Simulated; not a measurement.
# HSeO: results and run times by method

HSeO (SMILES O[Se-]) has 3 atoms, and is taken here with a charge of −1 and with spin multiplicity 1. A geometry optimisation at the MP2/def2-TZVPD level (106 basis functions) took 26 s, on 1 thread of an Arm Neoverse V1. Every run below took under a minute.

Neighbour distances at the start: Se–O 1.95 Å, O–H 0.97 Å. Geometry optimisations, run with an electronic-structure code. Settings: def2-TZVPD (106 functions).
- HF: 9.1 s on 1 thread of an Arm Neoverse V2; energy −2475.32061 hartree
- MP2: 26 s on 1 thread of an Arm Neoverse V1; energy −2475.84348 hartree, correlation energy −0.52444 hartree

No cost ratio is given, since the runs differ in hardware.

Neighbour distances at the start: Se–O 1.91 Å, O–H 0.96 Å. Geometry optimisation, run with an electronic-structure code. Settings: def2-SVPD (72 functions). B3LYP took 9.5 s on 1 thread of an Arm Neoverse V2. Result: energy −2477.09545 hartree.

The MP2/def2-TZVPD run was launched with `dft run input.yaml --threads 1 --pin off --max-ram 2560MiB --backend cpu --events-out ev --progress --plain --runs-dir out`.

Each time is the wall time of a single run on a host shared with other jobs, which makes it rough. The times of the program are those of a development build of December 2026. Unless noted, its times include a search for a lower state from other starts. The results hold for the settings shown, and need not be converged.
